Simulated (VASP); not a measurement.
# Timings for HfHgO3: PBE, r²SCAN and more

The system is a crystal of composition HfHgO3. A relaxation of cell and atoms at the r²SCAN level (5 atoms, 4×4×4 k mesh) needed 13 min in VASP, with 1 MPI rank on an Intel Xeon.

Starting cell: 5 atoms, space group Pm-3m, edges of 4.120 Å, angles of 90°, 13.99 Å³ per atom. Relaxations of cell and atoms, run with VASP 6.6.1. Settings: a 4×4×4 k mesh; no spin polarisation.

| Method | Basis | Relaxed volume (Å³/atom) | Gap (eV) | Wall time | Hardware |
| --- | --- | --- | --- | --- | --- |
| PBE | PAW (Hf_pv, Hg, O), 600 eV | 14.79 | none | 1.7 min | 1 MPI rank, AMD EPYC 7R13 (Zen 3) |
| PBEsol | PAW (Hf_pv, Hg, O), 600 eV | 14.20 | none | 52 s | 1 MPI rank, Intel Xeon Platinum 8488C (Sapphire Rapids) |
| r²SCAN | PAW (Hf_pv, Hg, O), 660 eV | 14.34 | none | 13 min | 1 MPI rank, Intel Xeon |

No ratio to PBE is drawn for r²SCAN, since the runs differ in hardware and settings. The time of r²SCAN includes a first relaxation with PBE, which took 5.7 min. A busy host probably lengthened the run of PBE.

Each step of the r²SCAN run was launched with `mpirun -np 1 vasp_std > vasp.out`.

Times are wall-clock times, each measured once on a host shared with other jobs, which makes it rough. The results hold for the settings shown, and need not be converged.
